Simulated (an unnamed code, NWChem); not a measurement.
# Timings for C5H8: PBE, CCSD(T) and more

C5H8 (SMILES CC=C=CC) has 13 atoms, and is taken here as neutral and with spin multiplicity 1. A run at the CCSD(T)/def2-TZVPP level (267 basis functions) finished in 2.5 min in the unnamed code, on 4 threads of an Arm Neoverse V2.

Neighbour distances: C–C 1.30 to 1.50 Å, C–H 1.09 Å. Single points, computed with the unnamed code. Hardware for each run: 4 threads of an Arm Neoverse V2.

| Method | Basis | Energy (hartree) | Correlation energy (hartree) | HOMO–LUMO gap (eV) | Dipole (D) | Wall time | Notes |
| --- | --- | --- | --- | --- | --- | --- | --- |
| BLYP-D4 | def2-TZVPP (267 functions) | −195.28178 | – | 5.55 | – | 1.8 s |  |
| revPBE-D4 | def2-TZVPP (267 functions) | −195.33398 | – | 5.61 | – | 1.6 s |  |
| B97M-V | def2-TZVPP (267 functions) | −195.36955 | – | 6.09 | – | 7.5 s |  |
| r²SCAN-D4 | def2-TZVPP (267 functions) | −195.23880 | – | 6.07 | 0.26 | 3.8 s | also forces |
| HSE06-D4 | def2-TZVPP (267 functions) | −195.11016 | – | 6.94 | – | 2.4 s |  |
| PBE0-D4 | def2-TZVPP (267 functions) | −195.12268 | – | 7.71 | – | 2.2 s |  |
| r²SCANh-D4 | def2-TZVPP (267 functions) | −195.23058 | – | 6.86 | – | 3.6 s |  |
| B2PLYP | def2-TZVPP (267 functions) | −195.17571 | – | – | – | 4.3 s | 5 frozen orbitals |
| MP2 | def2-QZVPP (525 functions) | −194.89657 | −0.87501 | – | – | 22 s | 5 frozen orbitals |
| RPA@PBE | def2-TZVPP (267 functions) | −195.34028 | −1.37372 | – | – | 4.7 s | 5 frozen orbitals |
| CCSD(T) | def2-TZVPP (267 functions) | −194.92096 | −0.90814 | – | – | 2.5 min | 5 frozen orbitals |

At the same numerical settings on the same kind of machine, B2PLYP/def2-TZVPP took about 2.5 times as long as BLYP-D4/def2-TZVPP, RPA@PBE/def2-TZVPP about 2.7 times and CCSD(T)/def2-TZVPP about 85 times. No ratio to BLYP-D4/def2-TZVPP is drawn for r²SCAN-D4/def2-TZVPP or MP2/def2-QZVPP, since the runs differ in settings.

Another geometry was used too. Neighbour distances: C–C 1.30 to 1.50 Å, C–H 1.09 to 1.26 Å. The geometry need not be a minimum. Single points, computed with NWChem 7.3.0. Settings: 6-31G* (86 functions). Each one ran with 1 thread of an Intel Xeon Platinum 8259CL (Cascade Lake).

| Method | Energy (hartree) | Correlation energy (hartree) | HOMO–LUMO gap (eV) | Dipole (D) | Notes |
| --- | --- | --- | --- | --- | --- |
| PBE | −194.99732 | – | 5.65 | 0.31 |  |
| HF | −193.92203 | – | 14.46 | 0.31 |  |
| PBE0 | −195.02764 | – | – | – |  |
| MP2 | −194.55349 | −0.63146 | – | – | 5 frozen orbitals |
| CCSD(T) | −194.63383 | −0.71180 | – | – | 5 frozen orbitals |

With matching settings and hardware, PBE0 took about as long as PBE. No ratio to PBE is drawn for MP2 or CCSD(T), since the runs differ in settings. MP2 gives 89 % of the correlation energy of CCSD(T).

The CCSD(T)/def2-TZVPP run was launched with `dft run in.yaml --threads 4 --pin off --events-out ev --progress --plain --max-ram 10444MiB`.

Each time is the wall time of a single run on a shared host, where other jobs can slow it. The unnamed code was a development build of December 2026, and later builds may differ in speed. Unless noted, its times include a search for a lower state from other starts. The results hold for the settings shown, and need not be converged.
